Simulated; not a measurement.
# How long does CCSD(T) take for CH4CdO?

CH4CdO has 7 atoms, and is taken here with a charge of +1 and with spin multiplicity 2. A run at the CCSD(T)/def2-TZVPP level (174 basis functions) finished in 3.8 min, on 4 threads of an Arm Neoverse V2. Every run below took under five minutes.

Neighbour distances: Cd–O 1.97 Å, Cd–C 2.09 Å, O–H 0.96 Å, C–H 1.09 Å. Single points, run with an electronic-structure code. Settings: unrestricted; core potential. Each one ran with 4 threads of an Arm Neoverse V2.

| Method | Basis | Energy (hartree) | Correlation energy (hartree) | Wall time | Notes |
| --- | --- | --- | --- | --- | --- |
| PBE-D4 | def2-TZVPP (174 functions) | −283.06785 | – | 6.0 s |  |
| r²SCAN-D4 | def2-TZVPP (174 functions) | −283.19299 | – | 14 s |  |
| B3LYP-D4 | def2-TZVPP (174 functions) | −283.25799 | – | 9.5 s |  |
| PBE0-D4 | def2-TZVPP (174 functions) | −283.05382 | – | 11 s |  |
| ωB97M-V | def2-TZVPP (174 functions) | −283.06579 | – | 37 s |  |
| B2PLYP | def2-TZVPP (174 functions) | −283.01341 | – | 13 s | 2 frozen orbitals |
| MP2 | def2-QZVPP (322 functions) | −282.85910 | −1.19326 | 26 s | 2 frozen orbitals |
| CCSD(T) | def2-TZVPP (174 functions) | −282.76664 | −1.10952 | 3.8 min | 2 frozen orbitals |

No ratio to PBE-D4/def2-TZVPP is drawn for the higher levels, because of different settings or searches for a lower state.

The CCSD(T)/def2-TZVPP run was launched with `dft run in.yaml --threads 4 --pin off --events-out ev --progress --plain --max-ram 10444MiB`.

Times are wall-clock times, each measured once on a shared host, where other jobs can slow it. The times of the program are those of a development build of December 2026. Unless noted, its times include a search for a lower state from other starts. Results belong to these settings; their convergence is not shown here.
